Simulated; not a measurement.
# How long does PBE0 take for C22H66O9Si10?

C22H66O9Si10 (SMILES C[Si](C)(C)O[Si](C)(C)O[Si](C)(C)O[Si](C)(C)O[Si](C)(C)O[Si](C)(C)O[Si](C)(C)O[Si](C)(C)O[Si](C)(C)O[Si](C)(C)C) has 107 atoms, and is taken here as neutral and with spin multiplicity 3, which need not be its ground state. A run at the PBE0-D4/def2-TZVP level (1727 basis functions) took 50 s, on one NVIDIA H100 GPU and 11 threads of an AMD EPYC 7R13 (Zen 3). Every run below took under a minute.

Neighbour distances: Si–O 1.66 to 1.68 Å, Si–C 1.86 to 1.88 Å, C–H 1.10 Å. Single points, computed with an electronic-structure code. Settings: def2-TZVP (1727 functions); unrestricted; no search from other starts; density fitting. Each one ran with one NVIDIA H100 GPU and 11 threads of an AMD EPYC 7R13 (Zen 3).

| Method | Energy (hartree) | Wall time | Notes |
| --- | --- | --- | --- |
| PBE-D4 | −4448.43760 | 28 s | started from an earlier run |
| PBE0-D4 | −4448.86302 | 50 s |  |

No cost ratio is given, since the runs differ in settings.

The PBE0-D4 run was launched with `dft run in.yaml --threads 11 --pin off --events-out ev --progress --plain --max-ram 174080MiB --backend cuda --devices 0, --max-vram 75GiB`.

Times are wall-clock times, each measured once on a shared host, where other jobs can slow it. The times of the program are those of a development build of December 2026. The results hold for the settings shown, and need not be converged.
